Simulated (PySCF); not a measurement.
# PrH4 at 2 levels of theory: results, times and hardware

PrH4 has 5 atoms, and is taken here with a charge of −1 and with spin multiplicity 1. A run at the CAM-B3LYP level (53 basis functions) took 2.2 s in PySCF, on 2 threads of an Arm Neoverse V1, building on an earlier run. Every run below took under ten seconds.

Neighbour distances: Pr–H 2.18 Å. Single points with forces, computed with PySCF 2.14.0. Settings: Pr lcecp-1-SVP with ECP48, H def2-SVP (53 functions); density fitting; 2 f electrons in the core, outside the multiplicity; started from an earlier run. Each run used 2 threads of an Arm Neoverse V1.

| Method | Energy (hartree) | HOMO–LUMO gap (eV) | Wall time |
| --- | --- | --- | --- |
| revPBE | −35.26827 | 3.88 | 2.3 s |
| CAM-B3LYP | −35.19148 | 8.11 | 2.2 s |

No ratio is drawn from the two times, because of a start from an earlier run.

The CAM-B3LYP run was launched with `OMP_NUM_THREADS=2 python run.py`.

Each time is the wall time of a single run on a shared host, where other jobs can slow it. The results hold for the settings shown, and need not be converged.
